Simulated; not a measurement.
# C2H5B2Na: results and run times by method

C2H5B2Na has 10 atoms, and is taken here as neutral and with spin multiplicity 1. A run at the r²SCAN-D4/def2-SVP level (96 basis functions) needed 2.0 s, on 2 threads of an Arm Neoverse V1. Every run below took under ten seconds.

Neighbour distances include: Na–C 2.35 Å, Na–B 2.44 Å, B–C 1.36 to 1.60 Å, C–H 1.09 Å. Single points, computed with an electronic-structure code. Hardware for each run: 2 threads of an Arm Neoverse V1.
- r²SCAN-D4 (def2-SVP, 96 functions; no search from other starts): 2.0 s; energy −290.90072 hartree
- HF (STO-3G, 34 functions): 0.14 s; energy −286.25800 hartree

No ratio is drawn from the two times, since the runs differ in settings.

The r²SCAN-D4/def2-SVP run was launched with `dft run input.yaml --threads 2 --pin off --max-ram 4350MiB --events-out events.jsonl --progress --plain --runs-dir runs`.

Times are wall-clock times, each measured once on a shared host, where other jobs can slow it. The program was a development build of December 2026, and later builds may differ in speed. Unless noted, its times include a search for a lower state from other starts. Results belong to these settings; their convergence is not shown here.
